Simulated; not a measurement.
# The cost of calculations on Sc2AlN2

The system is a crystal of composition Sc2AlN2. A run at the r²SCAN level (5 atoms, 12×12×4 k mesh) needed 25 s, on 1 thread of an Intel Xeon at 2.7 GHz. Every run below took under five minutes.

Cell: 5 atoms, space group P3m1, edges of 3.129, 3.129 and 7.430 Å, angles of 90°, 90° and 120°, 12.60 Å³ per atom. Single points with forces and stress, computed with an electronic-structure code. Settings: a 12×12×4 k mesh; no spin polarisation. Each run used 1 thread of an Intel Xeon at 2.7 GHz.

| Method | Basis | Gap (eV) | Pressure (GPa) | Largest force (eV/Å) | Wall time | Notes |
| --- | --- | --- | --- | --- | --- | --- |
| PBE | PAW, 420 eV | none | 0.0 | 0.003 | 82 s | also bands on a path, DOS, Bader charges, populations and fields on a grid |
| r²SCAN | PAW, 500 eV | none | −2.1 | 0.172 | 25 s |  |

No ratio is drawn from the two times, since the runs differ in settings.

The r²SCAN run was launched with `dft run input.yaml --threads 1 --pin off --max-ram 2560MiB --backend cpu --events-out ev --progress --plain --runs-dir out`.

Times are wall-clock times, each measured once on a shared host, where other jobs can slow it. The times of the program are those of a development build of December 2026. Results belong to these settings; their convergence is not shown here.
